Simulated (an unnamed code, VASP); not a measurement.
# What r²SCAN cost for Ti4Al4

The system is a slab of composition Ti4Al4. A relaxation of the atoms at the r²SCAN level (8 atoms, 14×8×1 k mesh) finished in 91 s in the unnamed code, on 4 threads of an AMD EPYC 7R43 (Zen 3).

Starting cell: 8 atoms, edges of 2.811, 4.942 and 20.936 Å, angles of 90°. Relaxation of the atoms, run with the unnamed code. Further output: fields on a grid. Settings: plane waves to 500 eV with PAW (an earlier set); a 14×8×1 k mesh; no spin polarisation. r²SCAN took 91 s on 4 threads of an AMD EPYC 7R43 (Zen 3). Result: no gap.

Another structure of this composition, at the start: 8 atoms, edges of 2.821, 4.960 and 20.961 Å, angles of 90°. Relaxation of the atoms, run with VASP 6.6.1. Settings: plane waves to 450 eV with PAW (Al, Ti_sv); a 14×8×1 k mesh; no spin polarisation; PBE. Result: no gap.

The r²SCAN run was launched with `dft run input.yaml --threads 4 --pin off --max-ram 10240MiB --backend cpu --events-out ev --progress --plain --runs-dir out`.

Times are wall-clock times, each measured once on a shared host, where other jobs can slow it. The unnamed code was a development build of December 2026, and later builds may differ in speed. The results hold for the settings shown, and need not be converged.
